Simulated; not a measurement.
# What HF and r²SCAN cost for LiCuSi2H4

LiCuSi2H4 has 8 atoms, and is taken here as neutral and with spin multiplicity 1. A run at the r²SCAN-D4/def2-SVP level (96 basis functions) finished in 3.6 s, on 2 threads of an Arm Neoverse V2. Every run below took under ten seconds.

Neighbour distances include: Li–Cu 2.46 Å, Si–Si 2.26 Å, Li–Si 2.63 to 2.72 Å, Cu–H 1.52 to 1.54 Å. Single points, computed with an electronic-structure code. Each run used 2 threads of an Arm Neoverse V2.
- r²SCAN-D4 (def2-SVP, 96 functions; no search from other starts): 3.6 s; energy −2228.71205 hartree
- HF (STO-3G, 45 functions): 1.7 s; energy −2200.95629 hartree

No ratio is drawn from the two times, since the runs differ in settings.

The r²SCAN-D4/def2-SVP run was launched with `dft run input.yaml --threads 2 --pin off --max-ram 4350MiB --events-out events.jsonl --progress --plain --runs-dir runs`.

Times are wall-clock times, each measured once on a shared host, where other jobs can slow it. The program was a development build of December 2026, and later builds may differ in speed. Unless noted, its times include a search for a lower state from other starts. Results belong to these settings; their convergence is not shown here.
